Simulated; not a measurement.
# The cost of calculations on C2H8B2FN

C2H8B2FN (SMILES BN(C)B(C)F) has 14 atoms, and is taken here as neutral and with spin multiplicity 1. A run at the CCSD(T)/def2-TZVPP level (298 basis functions) took 19 min, on 4 threads of an Arm Neoverse V1.

Neighbour distances include: B–F 1.34 Å, C–N 1.47 Å, B–N 1.41 to 1.44 Å, B–C 1.56 Å. Single points, run with an electronic-structure code. Each one ran with 4 threads of an Arm Neoverse V1.

| Method | Basis | Energy (hartree) | Correlation energy (hartree) | HOMO–LUMO gap (eV) | Dipole (D) | Wall time | Notes |
| --- | --- | --- | --- | --- | --- | --- | --- |
| BLYP-D4 | def2-TZVPP (298 functions) | −285.48241 | – | 5.52 | – | 3.1 s |  |
| revPBE-D4 | def2-TZVPP (298 functions) | −285.49584 | – | 5.56 | – | 2.9 s |  |
| B97M-V | def2-TZVPP (298 functions) | −285.54608 | – | 6.13 | – | 12 s |  |
| r²SCAN-D4 | def2-TZVPP (298 functions) | −285.40908 | – | 6.11 | 0.35 | 6.5 s | also forces |
| HSE06-D4 | def2-TZVPP (298 functions) | −285.22355 | – | 6.97 | – | 4.2 s |  |
| PBE0-D4 | def2-TZVPP (298 functions) | −285.23996 | – | 7.76 | – | 3.7 s |  |
| r²SCAN0-D4 | def2-TZVPP (298 functions) | −285.38376 | – | 8.15 | – | 6.0 s |  |
| B2PLYP | def2-TZVPP (298 functions) | −285.34187 | – | – | – | 8.0 s | 6 frozen orbitals |
| MP2 | def2-QZVPP (582 functions) | −284.99650 | −1.07947 | – | – | 57 s | 6 frozen orbitals |
| RPA@PBE | def2-TZVPP (298 functions) | −285.49817 | −1.65576 | – | – | 8.5 s | 6 frozen orbitals |
| CCSD(T) | def2-TZVPP (298 functions) | −284.99623 | −1.09251 | – | – | 19 min | 6 frozen orbitals |

With matching settings and hardware, B2PLYP/def2-TZVPP took about 2.6 times as long as BLYP-D4/def2-TZVPP, RPA@PBE/def2-TZVPP about 2.8 times and CCSD(T)/def2-TZVPP about 370 times. No ratio to BLYP-D4/def2-TZVPP is drawn for r²SCAN-D4/def2-TZVPP or MP2/def2-QZVPP, since the runs differ in settings.

Times are wall-clock times, each measured once on a shared host, where other jobs can slow it. The program was a development build of December 2026, and later builds may differ in speed. Unless noted, its times include a search for a lower state from other starts. The results hold for the settings shown, and need not be converged.
